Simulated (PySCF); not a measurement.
# Timings for C2H3AlZn: ωB97X and PBE0

C2H3AlZn has 7 atoms, and is taken here with a charge of +2 and with spin multiplicity 1. A run at the PBE0-D3(BJ)/def2-TZVPD level (195 basis functions) needed 6.4 s in PySCF, on 1 thread of an Arm Neoverse V1.

Neighbour distances include: Zn–C 1.91 Å, Al–C 2.33 Å, C–C 1.23 Å, Al–H 1.56 Å. Single points, computed with PySCF 2.14.0 (with in-house routines). Settings: density fitting. Each one ran with 1 thread of an Arm Neoverse V1.

| Method | Basis | Energy (hartree) | HOMO–LUMO gap (eV) | Wall time |
| --- | --- | --- | --- | --- |
| PBE0-D3(BJ) | def2-TZVPD (195 functions) | −2098.58315 | 3.40 | 6.4 s |
| ωB97X-D3(BJ) | def2-TZVP (165 functions) | −2099.06204 | 7.91 | 6.4 s |

No ratio is drawn from the two times, since the runs differ in settings.

Times are wall-clock times, each measured once on a shared host, where other jobs can slow it. Results belong to these settings; their convergence is not shown here.
